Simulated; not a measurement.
# Timings for C3HB: PBE, CCSD(T) and more

C3HB has 5 atoms, and is taken here as neutral and with spin multiplicity 1. A run at the CCSD(T)/def2-TZVPP level (138 basis functions) finished in 21 s, on 2 threads of an Arm Neoverse V1. Every run below took under five minutes.

Neighbour distances: C–C 1.29 to 1.30 Å, B–C 1.38 Å, B–H 1.17 Å. Single points, computed with an electronic-structure code. Settings: def2-TZVPP (138 functions). Each one ran with 2 threads of an Arm Neoverse V1.
- PBE-D4: 14 s; energy −139.36140 hartree
- r²SCAN-D4: 29 s; energy −139.45804 hartree
- B3LYP-D4: 13 s; energy −139.56496 hartree
- PBE0-D4: 17 s; energy −139.36180 hartree, HOMO–LUMO gap 1.62 eV
- ωB97M-V: 75 s; energy −139.49568 hartree
- CCSD(T) (4 frozen orbitals): 21 s; energy −139.21997 hartree, correlation energy −0.55683 hartree

On like hardware and at like settings, r²SCAN-D4 took about 2.0 times as long as PBE-D4, ωB97M-V about 5.3 times and CCSD(T) about 1.5 times.

The CCSD(T) run was launched with `dft run in.yaml --threads 2 --pin off --events-out ev --progress --plain --max-ram 4352MiB`.

Times are wall-clock times, each measured once on a host shared with other jobs, which makes it rough. The program was a development build of December 2026, and later builds may differ in speed. Unless noted, its times include a search for a lower state from other starts. Results belong to these settings; their convergence is not shown here.
